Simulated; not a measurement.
# How long does HSE06 take for CaMgO2?

The system is a periodic cell of composition CaMgO2. A run at the HSE06 level (64 atoms, 1×1×1 shifted k mesh) needed 28 s, on one NVIDIA H100 GPU and 4 threads of an AMD EPYC 7R13 (Zen 3).

Cell: 64 atoms, space group P1, edges of 9.041 Å, angles of 90°, 11.55 Å³ per atom. Single point with forces, populations, fields on a grid and analysis of states, computed with an electronic-structure code. Settings: plane waves to 420 eV with PAW; a 1×1×1 shifted k mesh; no spin polarisation; symmetry off. HSE06 took 28 s on one NVIDIA H100 GPU and 4 threads of an AMD EPYC 7R13 (Zen 3). Result: gap 6.77 eV, largest force 0.131 eV/Å.

Starting cell: 64 atoms, space group P1, edges of 8.982 Å, angles of 90°, 11.32 Å³ per atom. Relaxation of the atoms and part of the cell, run with an electronic-structure code. Further output: populations. Settings: plane waves to 420 eV with PAW; a 1×1×1 shifted k mesh; no spin polarisation; symmetry off. PBEsol took 16 s on one NVIDIA H100 GPU and 4 threads of an AMD EPYC 7R13 (Zen 3). Result: relaxed volume 11.55 Å³/atom, gap 4.93 eV.

The HSE06 run was launched with `dft run in.yaml --threads 4 --pin off --max-ram 42750MiB --runs-dir r --events-out ev --progress --plain --backend cuda --devices 0, --max-vram 37GiB`.

Times are wall-clock times, each measured once on a host shared with other jobs, which makes it rough. Other jobs may have used the GPU too. The times of the program are those of a development build of December 2026. Gaps are read on the k mesh, which can miss the band edges. The 1×1×1 mesh is coarse, and a denser one would cost more. Results belong to these settings; their convergence is not shown here.
